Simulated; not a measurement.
# The cost of calculations on C5H5BN2

C5H5BN2 (SMILES N#CC1=CB(N)C=C1) has 13 atoms, and is taken here as neutral and with spin multiplicity 1. A run at the CCSD(T)/def2-SVP level (137 basis functions) took 35 s, on 2 threads of an Arm Neoverse V2. Every run below took under a minute.

Neighbour distances include: C–N 1.16 Å, C–C 1.35 to 1.51 Å, B–N 1.39 Å, B–C 1.58 to 1.59 Å. Single points, run with an electronic-structure code. Each one ran with 2 threads of an Arm Neoverse V2.

| Method | Basis | Energy (hartree) | Correlation energy (hartree) | Wall time | Notes |
| --- | --- | --- | --- | --- | --- |
| MP2 | def2-TZVPP (318 functions) | −327.21884 | −1.25619 | 12 s | 8 frozen orbitals |
| CCSD(T) | def2-SVP (137 functions) | −326.72357 | −1.12669 | 35 s | 8 frozen orbitals |

No ratio is drawn from the two times, since the runs differ in settings.

Another geometry was used too. Neighbour distances include: C–N 1.15 Å, C–C 1.34 to 1.49 Å, B–N 1.38 Å, B–C 1.58 Å. Single point, computed with an electronic-structure code. Settings: def2-SVP (137 functions); no search from other starts. r²SCAN-D4 took 2.5 s on 2 threads of an Arm Neoverse V2. Result: energy −327.45357 hartree, HOMO–LUMO gap 2.56 eV.

The CCSD(T)/def2-SVP run was launched with `dft run input.yaml --threads 2 --pin off --max-ram 5220MiB --events-out events.jsonl --progress --plain --runs-dir runs`.

Times are wall-clock times, each measured once on a host shared with other jobs, which makes it rough. The program was a development build of December 2026, and later builds may differ in speed. Unless noted, its times include a search for a lower state from other starts. Results belong to these settings; their convergence is not shown here.
